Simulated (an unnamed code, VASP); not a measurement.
CaMgH4 at 2 levels of theory: results, times and hardware

The system is a crystal of composition CaMgH4. A relaxation of cell and atoms at the r²SCAN+rVV10 level (6 atoms, 8×8×8 k mesh) needed 59 min in VASP, with 1 MPI rank on an Intel Xeon.

Starting cell: 6 atoms, space group R-3m, edges of 6.022 Å, angles of 35°, 10.71 Å³ per atom. Relaxation of cell and atoms, run with VASP 6.6.1. Settings: plane waves to 660 eV with PAW (Ca_sv, H, Mg); an 8×8×8 k mesh; no spin polarisation. r²SCAN+rVV10 took 59 min with 1 MPI rank on an Intel Xeon. Result: relaxed volume 10.84 Å³/atom, no gap.

The time of r²SCAN+rVV10 includes a first relaxation with PBE, which took 8.6 min.

Starting cell: 6 atoms, space group R-3m, edges of 6.698 Å, angles of 34.3°, 14.17 Å³ per atom. Relaxation of cell and atoms, run with the unnamed code. Settings: plane waves to 420 eV with PAW; a 6×6×6 k mesh; no spin polarisation; PBEsol. Result: relaxed volume 10.71 Å³/atom, no gap.

Each step of the r²SCAN+rVV10 run was launched with:
    mpirun -np 1 vasp_std > vasp.out

Each time is the wall time of a single run on a shared host, where other jobs can slow it. The unnamed code was a development build of December 2026. The results hold for the settings shown, and need not be converged.
